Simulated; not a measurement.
# How long does r²SCAN take for C5H5F2NO?

C5H5F2NO (SMILES N#CC1OC(F)C1CF) has 14 atoms, and is taken here as neutral and with spin multiplicity 1. A run at the r²SCAN-D4/def2-SVP level (151 basis functions) took 1.9 s, on 4 threads of an Arm Neoverse V2.

Neighbour distances include: C–F 1.37 Å, C–O 1.39 to 1.44 Å, C–N 1.14 Å, C–C 1.45 to 1.55 Å. Single points, computed with an electronic-structure code. Each one ran with 4 threads of an Arm Neoverse V2.

| Method | Basis | Energy (hartree) | Wall time | Notes |
| --- | --- | --- | --- | --- |
| r²SCAN-D4 | def2-SVP (151 functions) | −522.47386 | 1.9 s | no search from other starts |
| HF | STO-3G (50 functions) | −513.55766 | 0.20 s |  |

No cost ratio is given, since the runs differ in settings.

The r²SCAN-D4/def2-SVP run was launched with `dft run input.yaml --threads 4 --pin off --max-ram 7830MiB --events-out events.jsonl --progress --plain --runs-dir runs`.

Times are wall-clock times, each measured once on a shared host, where other jobs can slow it. The times of the program are those of a development build of December 2026. Unless noted, its times include a search for a lower state from other starts. The results hold for the settings shown, and need not be converged.
